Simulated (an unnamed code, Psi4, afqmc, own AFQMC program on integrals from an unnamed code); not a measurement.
# Timings for CN: PBE, CCSDT(Q) and more

CN has 2 atoms, and is taken here as neutral and with spin multiplicity 2. A run at the CCSDT(Q)/cc-pVQZ level (110 basis functions) needed 13 s in the unnamed code, on one NVIDIA H100 GPU and 3 threads of an AMD EPYC 7R13 (Zen 3).

Neighbour distances: C–N 1.13 Å. Single points, run with the unnamed code.

| Method | Basis | Energy (hartree) | Correlation energy (hartree) | Wall time | Hardware | Notes |
| --- | --- | --- | --- | --- | --- | --- |
| PBE | cc-pVQZ (110 functions) | −92.64319 | – | 3.8 s | 1 × NVIDIA H100 + 3 threads, AMD EPYC 7R13 (Zen 3) | unrestricted |
| revPBE | cc-pVQZ (110 functions) | −92.73386 | – | 11 s | 1 × NVIDIA H100 + 3 threads, AMD EPYC 7R13 (Zen 3) | unrestricted |
| B97M-V | cc-pVQZ (110 functions) | −92.74094 | – | 25 s | 1 × NVIDIA H100 + 3 threads, AMD EPYC 7R13 (Zen 3) | unrestricted |
| r²SCAN | cc-pVQZ (110 functions) | −92.69942 | – | 2.5 s | 1 × NVIDIA H100 + 3 threads, AMD EPYC 7R13 (Zen 3) | unrestricted |
| HF | cc-pVQZ (110 functions) | −92.24167 | – | 1.3 s | 1 thread, AMD EPYC 7R13 (Zen 3) | unrestricted |
| B3LYP | cc-pVQZ (110 functions) | −92.75119 | – | 6.5 s | 1 × NVIDIA H100 + 3 threads, AMD EPYC 7R13 (Zen 3) | unrestricted |
| PBE0 | cc-pVQZ (110 functions) | −92.63581 | – | 4.2 s | 1 × NVIDIA H100 + 3 threads, AMD EPYC 7R13 (Zen 3) | unrestricted |
| ωB97M-V | cc-pVQZ (110 functions) | −92.72106 | – | 26 s | 1 × NVIDIA H100 + 3 threads, AMD EPYC 7R13 (Zen 3) | unrestricted |
| B2PLYP | cc-pVQZ (110 functions) | −92.68898 | – | 23 s | 1 × NVIDIA H100 + 3 threads, AMD EPYC 7R13 (Zen 3) | 2 frozen orbitals; unrestricted |
| RPA@PBE | cc-pVQZ (110 functions) | −92.74838 | −0.54486 | 9.5 s | 1 × NVIDIA H100 + 3 threads, AMD EPYC 7R13 (Zen 3) | 2 frozen orbitals; unrestricted |
| CCSD(T) | cc-pVQZ (110 functions) | −92.58725 | −0.34558 | 9.5 s | 1 × NVIDIA H100 + 3 threads, AMD EPYC 7R13 (Zen 3) | 2 frozen orbitals; unrestricted |
| CCSDT(Q) | cc-pVQZ (110 functions) | −92.59113 | −0.34945 | 13 s | 1 × NVIDIA H100 + 3 threads, AMD EPYC 7R13 (Zen 3) | 2 frozen orbitals; unrestricted |
| CCSDTQ | 6-31G* (30 functions) | −92.48208 | −0.27863 | 20 s | 1 × NVIDIA H100 + 3 threads, AMD EPYC 7R13 (Zen 3) | 2 frozen orbitals; unrestricted |
| full CI | 6-31G (18 functions) | −92.35617 | – | 21 s | 1 thread, AMD EPYC 7R13 (Zen 3) | 2 frozen orbitals; restricted open-shell |

No ratio to PBE/cc-pVQZ is drawn for the higher levels, because of different hardware or settings or searches for a lower state. ⟨S²⟩ of the unrestricted determinant reaches 1.03, against 0.75 for a pure spin state. CCSDT(Q)/cc-pVQZ lies 3.88 millihartree below CCSD(T)/cc-pVQZ. The T1 diagnostic reaches 0.086, so coupled cluster is less dependable here than usual. A busy host probably lengthened several of these runs.

Neighbour distances at the start: C–N 1.16 Å. Geometry optimisations, computed with the unnamed code. Settings: def2-TZVPP (62 functions); unrestricted.

| Method | Energy (hartree) | Correlation energy (hartree) | Dipole (D) | Wall time | Hardware | Notes |
| --- | --- | --- | --- | --- | --- | --- |
| PBE-D4 | −92.64297 | – | 1.13 | 4.3 s | 1 thread, Arm Neoverse V1 |  |
| r²SCAN-D4 | −92.69777 | – | 1.43 | 5.7 s | 1 thread, Arm Neoverse V1 |  |
| B3LYP-D4 | −92.74975 | – | 1.37 | 3.7 s | 1 thread, Arm Neoverse V1 |  |
| B2PLYP | −92.68237 | – | – | 9.4 s | 1 thread, Arm Neoverse V1 | 2 frozen orbitals |
| MP2 | −92.51848 | −0.28027 | – | 3.8 s | 1 thread, Arm Neoverse V2 | 2 frozen orbitals |

No ratio to PBE-D4 is drawn for the higher levels, because of different hardware or settings or possibly different numbers of steps. ⟨S²⟩ of the unrestricted determinant reaches 1.00, against 0.75 for a pure spin state.

Another geometry was used too. Neighbour distances: C–N 1.17 Å. Single point, run with afqmc (an in-house AFQMC program). Settings: def2-TZVP (62 functions); unrestricted; 9 correlated electrons; integrals made beforehand. AFQMC/HF (phaseless, with the HF trial state; statistical error 1.04 millihartree) result: energy −92.57737 hartree.

Neighbour distances: C–N 1.17 Å. Single points, computed with Psi4 1.11. Settings: aug-cc-pVTZ (92 functions); unrestricted.

| Method | Energy (hartree) | Correlation energy (hartree) | Dipole (D) | Notes |
| --- | --- | --- | --- | --- |
| PBE | −92.64040 | – | 1.15 |  |
| r²SCAN | −92.69574 | – | 1.43 | also forces |
| HF | −92.23580 | – | 2.19 | also forces |
| ωB97M-V | −92.71643 | – | 1.53 |  |
| DSD-PBEP86 | −92.58587 | – | – | 2 frozen orbitals; density fitting for correlation |
| MP2 | −92.51509 | −0.27928 | – | 2 frozen orbitals |
| MP3 | −92.52182 | −0.28602 | – | 2 frozen orbitals |

No ratio to PBE is drawn for the higher levels, since the runs differ in hardware and settings. ⟨S²⟩ of the unrestricted determinant reaches 1.15, against 0.75 for a pure spin state.

The CCSDT(Q)/cc-pVQZ run was launched with `dft run in.yaml --threads 3 --pin off --events-out ev --progress --plain --max-ram 130560MiB --backend cuda --devices 0, --max-vram 75GiB`.

Times are wall-clock times, each measured once on a host shared with other jobs, which makes it rough. Other jobs may have used the GPU too. The times of the unnamed code are those of a development build of December 2026. Unless noted, its times include a search for a lower state from other starts. Results belong to these settings; their convergence is not shown here.
